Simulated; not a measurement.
What PBE and CCSD(T) cost for CH4AlOSi

CH4AlOSi (SMILES C#[Si][OH+][AlH2]) has 8 atoms, and is taken here with a charge of +1 and with spin multiplicity 1. A run at the CCSD(T)/def2-TZVPP level (202 basis functions) needed 65 s, on 2 threads of an Intel Xeon 6975P-C (Granite Rapids).

Neighbour distances include: Si–O 1.78 Å, Al–O 1.85 Å, Si–C 1.69 Å, Al–H 1.56 Å. Single points, run with an electronic-structure code. Settings: def2-TZVPP (202 functions). Hardware for each run: 2 threads of an Intel Xeon 6975P-C (Granite Rapids).

Method     Energy (hartree)  Correlation energy (hartree)  HOMO–LUMO gap (eV)  Wall time  Notes
PBE-D4     −646.92952        –                             –                   2.4 s
r²SCAN-D4  −647.22615        –                             –                   4.0 s
B3LYP-D4   −647.40286        –                             –                   2.6 s
PBE0-D4    −646.97365        –                             2.67                2.7 s
ωB97M-V    −647.26695        –                             –                   8.5 s
CCSD(T)    −646.25639        −0.62803                      –                   65 s       12 frozen orbitals

With matching settings and hardware, r²SCAN-D4 took about 1.7 times as long as PBE-D4, ωB97M-V about 3.6 times and CCSD(T) about 27 times. The T1 diagnostic reaches 0.052, so coupled cluster is less dependable here than usual.

The CCSD(T) run was launched with:
    dft run in.yaml --threads 2 --pin off --events-out ev --progress --plain --max-ram 4352MiB

Times are wall-clock times, each measured once on a shared host, where other jobs can slow it. The program was a development build of December 2026, and later builds may differ in speed. Unless noted, its times include a search for a lower state from other starts. The results hold for the settings shown, and need not be converged.
